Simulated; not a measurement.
# How long does PBE0 take for TiAl14O24?

The system is a supercell of composition TiAl14O24. A run at the PBE0 level (39 atoms, 1×1×1 shifted k mesh) finished in 83 s, on 8 threads of an AMD EPYC 7R43 (Zen 3), building on an earlier run. Every run below took under five minutes.

Cell: 39 atoms, edges of 5.181, 10.361 and 10.361 Å, angles of 55.3°, 8.98 Å³ per atom. Single points with forces, run with an electronic-structure code. Settings: plane waves to 420 eV with PAW (an earlier set); a 1×1×1 shifted k mesh; no spin polarisation; started from an earlier run. Hardware for each run: 8 threads of an AMD EPYC 7R43 (Zen 3).
- PBE (also populations and analysis of states): 2.5 s; gap 0.02 eV, largest force 0.035 eV/Å
- PBE0: 83 s; gap 1.20 eV, largest force 0.451 eV/Å

No cost ratio is given, since the runs differ in settings. The gap is 1.18 eV wider with PBE0 than with PBE. At one k point in this cell, the results of PBE0 may be off.

The PBE0 run was launched with `dft run input.yaml --threads 8 --pin off --max-ram 18841MiB --backend cpu --events-out ev --progress --plain --runs-dir out`.

Each time is the wall time of a single run on a shared host, where other jobs can slow it. The times of the program are those of a development build of December 2026. Gaps lie between the cell's highest filled and lowest empty level on the k mesh. The 1×1×1 mesh is coarse, and a denser one would cost more. Results belong to these settings; their convergence is not shown here.
